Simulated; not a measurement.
# How long does HSE06 take for Zn4SeS3?

The system is a periodic cell of composition Zn4SeS3. A run at the HSE06 level (16 atoms, 4×2×2 k mesh) needed 2.0 min, on 8 threads of an Intel Xeon 6975P-C (Granite Rapids). Every run below took under five minutes.

Cell: 16 atoms, space group P1, edges of 6.642, 6.643 and 7.674 Å, angles of 90°, 106.8° and 99.6°, 19.95 Å³ per atom. Single points with forces and stress, computed with an electronic-structure code. Settings: no spin polarisation.
- PBEsol (plane waves to 420 eV with PAW (an earlier set); 6×4×4 mesh; also bands on a path): 62 s on 8 threads of an Arm Neoverse V2; gap 1.81 eV, pressure 0.0 GPa, largest force 0.001 eV/Å
- r²SCAN (plane waves to 500 eV with PAW (an earlier set); 6×4×4 mesh): 49 s on 8 threads of an Arm Neoverse V2; gap 2.51 eV, pressure 1.4 GPa, largest force 0.018 eV/Å
- HSE06 (plane waves to 420 eV with PAW (an earlier set); 4×2×2 mesh; also bands on a path): 2.0 min on 8 threads of an Intel Xeon 6975P-C (Granite Rapids); gap 3.14 eV, pressure 2.9 GPa, largest force 0.036 eV/Å

No ratio to PBEsol is drawn for r²SCAN or HSE06, since the runs differ in hardware or settings.

Starting cell: 16 atoms, space group P1, edges of 6.705, 6.705 and 7.742 Å, angles of 90°, 106.8° and 99.6°, 20.51 Å³ per atom. Relaxations of cell and atoms, computed with an electronic-structure code. Settings: a 4×4×4 k mesh; no spin polarisation.
- PBE (plane waves to 420 eV with PAW (an earlier set)): 2.2 min on 8 threads of an Arm Neoverse V2; relaxed volume 20.97 Å³/atom, gap 1.73 eV
- r²SCAN (plane waves to 500 eV with PAW (an earlier set)): 3.0 min on 8 threads of an Arm Neoverse V1; relaxed volume 20.36 Å³/atom, gap 2.41 eV

No ratio is drawn from the two times, since the runs differ in hardware and settings.

The HSE06 run was launched with `dft run input.yaml --threads 8 --pin off --max-ram 24576MiB --backend cpu --events-out ev --progress --plain --runs-dir out`.

Each time is the wall time of a single run on a shared host, where other jobs can slow it. The times of the program are those of a development build of December 2026. Gaps are read on the k mesh, which can miss the band edges. The results hold for the settings shown, and need not be converged.
